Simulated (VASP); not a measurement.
# DyN at 3 levels of theory: results, times and hardware

The system is a crystal of composition DyN. A run at the r²SCAN+U level (2 atoms, 6×6×6 k mesh) needed 5.4 min in VASP, with 1 MPI rank on an Intel Xeon Platinum 8375C (Ice Lake).

Cell: 2 atoms, space group F-43m, edges of 3.820 Å, angles of 60°, 19.70 Å³ per atom. Single points with populations, run with VASP 6.6.1. Settings: spin-polarised.
- LDA+U (plane waves to 520 eV with PAW (Dy, N); 6×6×6 mesh; U = 5 eV on Dy; total moment held; also fields on a grid): 84 s with 1 MPI rank on an AMD EPYC 7R43 (Zen 3); pressure −9.6 GPa, net moment 4.00 μB
- PBE (plane waves to 600 eV with PAW (Dy, N); 9×9×9 mesh): 6.1 min with 1 MPI rank on an AMD EPYC 7R13 (Zen 3); no gap, pressure −7.3 GPa, net moment 5.00 μB
- r²SCAN+U (plane waves to 520 eV with PAW (Dy, N); 6×6×6 mesh; U = 3 eV on Dy): 5.4 min with 1 MPI rank on an Intel Xeon Platinum 8375C (Ice Lake); no gap, pressure −9.8 GPa, net moment 5.00 μB

No ratio to PBE is drawn for r²SCAN+U, since the runs differ in hardware and settings.

The r²SCAN+U run was launched with `mpirun -np 1 vasp_std > vasp.out`.

Each time is the wall time of a single run on a host shared with other jobs, which makes it rough. Some runs may not have reached the lowest state. Results belong to these settings; their convergence is not shown here.
